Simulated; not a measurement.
# What PBE and r²SCAN cost for V2S3

The system is a crystal of composition V2S3. A run at the r²SCAN level (5 atoms, 12×12×4 k mesh) finished in 36 s, on 1 thread of an Arm Neoverse V1. Every run below took under five minutes.

Cell: 5 atoms, space group P-6m2, edges of 3.170, 3.170 and 10.311 Å, angles of 90°, 90° and 120°, 17.95 Å³ per atom. Single points with forces and stress, run with an electronic-structure code. Settings: a 12×12×4 k mesh; no spin polarisation. Each one ran with 1 thread of an Arm Neoverse V1.
- PBE (plane waves to 420 eV with PAW; also bands on a path, DOS, Bader charges, populations and fields on a grid): 91 s; no gap, pressure 0.0 GPa, largest force 0.000 eV/Å
- r²SCAN (plane waves to 500 eV with PAW): 36 s; no gap, pressure −1.0 GPa, largest force 0.280 eV/Å

No ratio is drawn from the two times, since the runs differ in settings.

The r²SCAN run was launched with `dft run input.yaml --threads 1 --pin off --max-ram 2560MiB --backend cpu --events-out ev --progress --plain --runs-dir out`.

Times are wall-clock times, each measured once on a host shared with other jobs, which makes it rough. The program was a development build of December 2026, and later builds may differ in speed. Results belong to these settings; their convergence is not shown here.
